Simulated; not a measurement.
How long does CCSD(T) take for BNH5F3?

BNH5F3 has 10 atoms, and is taken here as neutral and with spin multiplicity 1. A run at the CCSD(T)/def2-TZVPP level (225 basis functions) finished in 2.7 min, on 4 threads of an Intel Xeon at 2.5 GHz. Every run below took under five minutes.

Neighbour distances include: B–F 1.37 Å, B–N 1.65 Å, F–H 0.94 Å, N–H 1.02 Å. No bond of normal length joins BNH4F2 and HF, which come within 1.55 Å. The geometry need not be a minimum. Single points, run with an electronic-structure code. Each run used 4 threads of an Intel Xeon at 2.5 GHz.

Method     Basis                       Energy (hartree)  Correlation energy (hartree)  HOMO–LUMO gap (eV)  Wall time  Notes
LDA        def2-TZVPP (225 functions)  −379.79874        –                             –                   2.0 s
PBE-D4     def2-TZVPP (225 functions)  −382.06695        –                             –                   3.0 s
B97M-V     def2-TZVPP (225 functions)  −382.35103        –                             –                   9.6 s
r²SCAN-D4  def2-TZVPP (225 functions)  −382.29160        –                             –                   4.8 s
HF         STO-3G (30 functions)       −375.18404        –                             –                   0.25 s
B3LYP-D4   def2-TZVPP (225 functions)  −382.48173        –                             –                   4.2 s
PBE0-D4    def2-TZVPP (225 functions)  −382.07859        –                             9.09                4.1 s
ωB97M-V    def2-TZVPP (225 functions)  −382.34527        –                             –                   8.0 s
PBE-QIDH   def2-TZVPP (225 functions)  −382.03602        –                             –                   7.0 s      5 frozen orbitals
MP2        def2-QZVPP (435 functions)  −381.91004        −1.21682                      –                   32 s       5 frozen orbitals
RPA@PBE    def2-TZVPP (225 functions)  −382.33502        −1.71661                      –                   6.5 s      5 frozen orbitals
CCSD(T)    def2-TZVPP (225 functions)  −381.84801        −1.17182                      –                   2.7 min    5 frozen orbitals

On like hardware and at like settings, PBE-QIDH/def2-TZVPP took about 2.4 times as long as PBE-D4/def2-TZVPP, RPA@PBE/def2-TZVPP about 2.2 times and CCSD(T)/def2-TZVPP about 55 times. No ratio to PBE-D4/def2-TZVPP is drawn for MP2/def2-QZVPP, since the runs differ in settings.

The CCSD(T)/def2-TZVPP run was launched with:
    dft run in.yaml --threads 4 --pin off --events-out ev --progress --plain --max-ram 9574MiB

Times are wall-clock times, each measured once on a host shared with other jobs, which makes it rough. The times of the program are those of a development build of December 2026. Unless noted, its times include a search for a lower state from other starts. Results belong to these settings; their convergence is not shown here.
